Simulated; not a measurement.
How long does CCSD(T) take for CH2MgOSn?

CH2MgOSn (SMILES [CH2]1[Mg-]2[O][Sn+]12) has 6 atoms, and is taken here as neutral and with spin multiplicity 1. A run at the CCSD(T)/def2-TZVP level (156 basis functions) took 57 s, on 2 threads of an Arm Neoverse V2.

Neighbour distances include: Mg–Sn 2.85 Å, Sn–O 2.01 Å, Sn–C 2.26 Å, Mg–O 1.88 Å. Single points, run with an electronic-structure code. Settings: core potential. Each run used 2 threads of an Arm Neoverse V2.

Method   Basis                       Energy (hartree)  Correlation energy (hartree)  HOMO–LUMO gap (eV)  Dipole (D)  Wall time  Notes
PBE0     def2-TZVPD (186 functions)  −528.74657        –                             3.45                3.05        5.1 s      also forces
CCSD(T)  def2-TZVP (156 functions)   −527.85568        −0.96201                      –                   –           57 s       7 frozen orbitals

No cost ratio is given, since the runs differ in settings.

Another geometry was used too. Neighbour distances include: Mg–Sn 2.96 Å, Sn–O 1.93 Å, Sn–C 2.26 Å, Mg–O 1.83 Å. Single point, run with an electronic-structure code. Settings: def2-SVP (82 functions); no search from other starts; core potential. r²SCAN-D4 took 1.5 s on 2 threads of an Arm Neoverse V2. Result: energy −528.74463 hartree.

The CCSD(T)/def2-TZVP run was launched with:
    dft run input.yaml --threads 2 --pin off --max-ram 4350MiB --events-out events.jsonl --progress --plain --runs-dir runs

Each time is the wall time of a single run on a host shared with other jobs, which makes it rough. The program was a development build of December 2026, and later builds may differ in speed. Unless noted, its times include a search for a lower state from other starts. The results hold for the settings shown, and need not be converged.
